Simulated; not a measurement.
# Timings for In32As31H: r²SCAN and HSE06

The system is a supercell of composition In32As31H with a charge of +1 per cell. A run at the HSE06 level (64 atoms, 1×1×1 shifted k mesh) took 1.7 min, on one NVIDIA GB200 GPU and 8 threads of an Arm Neoverse V2.

Cell: 64 atoms, edges of 12.175 Å, angles of 90°, 28.20 Å³ per atom. Single points with forces, populations and analysis of states, computed with an electronic-structure code. Settings: a 1×1×1 shifted k mesh; spin-polarised; symmetry off. Hardware for each run: one NVIDIA GB200 GPU and 8 threads of an Arm Neoverse V2.
- r²SCAN (plane waves to 500 eV with PAW): 9.6 s; gap 0.30 eV, largest force 0.094 eV/Å, net moment 1.00 μB
- HSE06 (plane waves to 420 eV with PAW): 1.7 min; largest force 0.136 eV/Å

No ratio is drawn from the two times, since the runs differ in settings. At one k point in this cell, the results of HSE06 may be off.

The HSE06 run was launched with `dft run in.yaml --threads 8 --pin off --max-ram 118750MiB --runs-dir r --events-out ev --progress --plain --backend cuda --devices 0, --max-vram 170GiB`.

Times are wall-clock times, each measured once on a shared host, where other jobs can slow it. Other jobs may have used the GPU too. The times of the program are those of a development build of December 2026. With spin, its times can include a search for a lower state. Gaps lie between the cell's highest filled and lowest empty level on the k mesh. Results belong to these settings; their convergence is not shown here.
